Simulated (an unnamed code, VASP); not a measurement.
# What r²SCAN cost for SnTeS4

The system is a crystal of composition SnTeS4. A run at the r²SCAN level (6 atoms, 8×8×4 k mesh) took 38 s in the unnamed code, on 1 thread of an Intel Xeon at 2.7 GHz.

Starting cell: 6 atoms, space group P4mm, edges of 3.690, 3.690 and 10.763 Å, angles of 90°, 24.42 Å³ per atom. Relaxation of cell and atoms, computed with VASP 6.6.1. Settings: plane waves to 500 eV with PAW (S, Sn_d, Te); a 3×3×1 k mesh; no spin polarisation; PBE. Result: relaxed volume 21.36 Å³/atom, no gap.

Another cell: 6 atoms, space group P4mm, edges of 3.904, 3.904 and 8.905 Å, angles of 90°, 22.62 Å³ per atom. Single point with forces and stress, computed with the unnamed code. Settings: plane waves to 500 eV with PAW; an 8×8×4 k mesh; no spin polarisation. r²SCAN took 38 s on 1 thread of an Intel Xeon at 2.7 GHz. Result: no gap, pressure −1.2 GPa, largest force 0.196 eV/Å.

The r²SCAN run was launched with `dft run input.yaml --threads 1 --pin off --max-ram 2560MiB --backend cpu --events-out ev --progress --plain --runs-dir out`.

Times are wall-clock times, each measured once on a host shared with other jobs, which makes it rough. The times of the unnamed code are those of a development build of December 2026. The 3×3×1 mesh is coarse. The results hold for the settings shown, and need not be converged.
